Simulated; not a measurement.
How long does r²SCAN take for C5H6O2S?

C5H6O2S (SMILES O=COC1=CSCC1) has 14 atoms, and is taken here as neutral and with spin multiplicity 1. A run at the r²SCAN-D4/def2-SVP level (146 basis functions) needed 1.7 s, on 4 threads of an Arm Neoverse V2.

Neighbour distances: C–S 1.74 to 1.84 Å, C–O 1.20 to 1.38 Å, C–C 1.33 to 1.53 Å, C–H 1.07 to 1.10 Å. Single points, computed with an electronic-structure code. Hardware for each run: 4 threads of an Arm Neoverse V2.

Method     Basis                     Energy (hartree)  Wall time  Notes
r²SCAN-D4  def2-SVP (146 functions)  −742.16768        1.7 s      no search from other starts
HF         STO-3G (50 functions)     −731.35483        0.18 s

No ratio is drawn from the two times, since the runs differ in settings.

The r²SCAN-D4/def2-SVP run was launched with:
    dft run input.yaml --threads 4 --pin off --max-ram 7830MiB --events-out events.jsonl --progress --plain --runs-dir runs

Times are wall-clock times, each measured once on a shared host, where other jobs can slow it. The program was a development build of December 2026, and later builds may differ in speed. Unless noted, its times include a search for a lower state from other starts. Results belong to these settings; their convergence is not shown here.
